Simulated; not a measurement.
# How long does B3LYP5 take for C2H2ClFO?

C2H2ClFO has 7 atoms, and is taken here with a charge of +1 and with spin multiplicity 2. A run at the B3LYP5/def2-TZVPD level (218 basis functions) finished in 14 s, on 2 threads of an Intel Xeon Platinum 8375C (Ice Lake). Every run below took under a minute.

Neighbour distances include: C–Cl 1.60 Å, C–F 1.24 Å, C–O 1.28 to 1.30 Å, C–C 1.33 Å. The geometry need not be a minimum. Single point with forces, run with an electronic-structure code. Settings: def2-TZVPD (218 functions); unrestricted; scalar-relativistic. B3LYP5 took 14 s on 2 threads of an Intel Xeon Platinum 8375C (Ice Lake). Result: energy −713.53142 hartree.

Another geometry was used too. Neighbour distances include: C–Cl 1.81 Å, C–F 1.29 Å, C–O 1.35 to 1.38 Å, C–C 1.35 Å. The geometry need not be a minimum. Single point, computed with an electronic-structure code. Settings: def2-mTZVP (109 functions); unrestricted. revPBE0-D4 took 6.5 s on 2 threads of an Intel Xeon Platinum 8375C (Ice Lake). Result: energy −712.11746 hartree.

The B3LYP5/def2-TZVPD run was launched with `dft run in.yaml --threads 2 --pin off --events-out ev --progress --plain --max-ram 4352MiB`.

Each time is the wall time of a single run on a host shared with other jobs, which makes it rough. The times of the program are those of a development build of December 2026. Unless noted, its times include a search for a lower state from other starts. The results hold for the settings shown, and need not be converged.
